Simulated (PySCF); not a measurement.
# Timings for CH5F3OSi2: B97-D, B3LYP and more

CH5F3OSi2 (SMILES FC(F)(F)[SiH2]O[SiH3]) has 12 atoms, and is taken here as neutral and with spin multiplicity 1. An NMR calculation at the B3LYP/pcSseg-1 level (158 basis functions) finished in 16 s in PySCF, on 1 thread of an Arm Neoverse V1. Every run below took under a minute.

Neighbour distances: Si–O 1.64 to 1.67 Å, Si–C 1.93 Å, C–F 1.34 to 1.35 Å, Si–H 1.48 to 1.49 Å. NMR calculations, run with PySCF 2.14.0 (with in-house routines). Settings: pcSseg-1 (158 functions); density fitting. Each one ran with 1 thread of an Arm Neoverse V1.
- B97-D: 22 s; mean C shielding 45.0 ppm, mean H shielding 26.47 ppm, HOMO–LUMO gap 6.55 eV
- BP86: 22 s; mean C shielding 41.8 ppm, mean H shielding 26.12 ppm, HOMO–LUMO gap 6.37 eV
- B3LYP: 16 s; mean C shielding 44.2 ppm, mean H shielding 26.49 ppm, HOMO–LUMO gap 8.30 eV
- B97-2: 17 s; mean C shielding 52.7 ppm, mean H shielding 26.50 ppm, HOMO–LUMO gap 8.50 eV
- PBE0: 16 s; mean C shielding 51.8 ppm, mean H shielding 26.27 ppm, HOMO–LUMO gap 8.71 eV

With matching settings and hardware, PBE0 took about 0.71 times as long as B97-D. A ratio under one can come from fewer iterations or a quieter host.

Each time is the wall time of a single run on a host shared with other jobs, which makes it rough. Results belong to these settings; their convergence is not shown here.
